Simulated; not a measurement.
# V3Co: results and run times by method

The system is a crystal of composition V3Co. A relaxation of cell and atoms at the r²SCAN level (8 atoms, 8×8×8 k mesh) needed 1.7 min, on 1 thread of an Arm Neoverse V2. Every run below took under five minutes.

Starting cell: 8 atoms, space group Pm-3n, edges of 4.644 Å, angles of 90°, 12.52 Å³ per atom. Relaxations of cell and atoms, run with an electronic-structure code. Settings: an 8×8×8 k mesh; no spin polarisation. Each one ran with 1 thread of an Arm Neoverse V2.
- PBE-D3(BJ) (plane waves to 420 eV with PAW): 51 s; relaxed volume 12.07 Å³/atom, no gap
- r²SCAN (plane waves to 500 eV with PAW): 1.7 min; relaxed volume 12.29 Å³/atom, no gap

No ratio is drawn from the two times, since the runs differ in settings.

The r²SCAN run was launched with `dft run input.yaml --threads 1 --pin off --max-ram 2560MiB --backend cpu --events-out ev --progress --plain --runs-dir out`.

Times are wall-clock times, each measured once on a host shared with other jobs, which makes it rough. The times of the program are those of a development build of December 2026. Results belong to these settings; their convergence is not shown here.
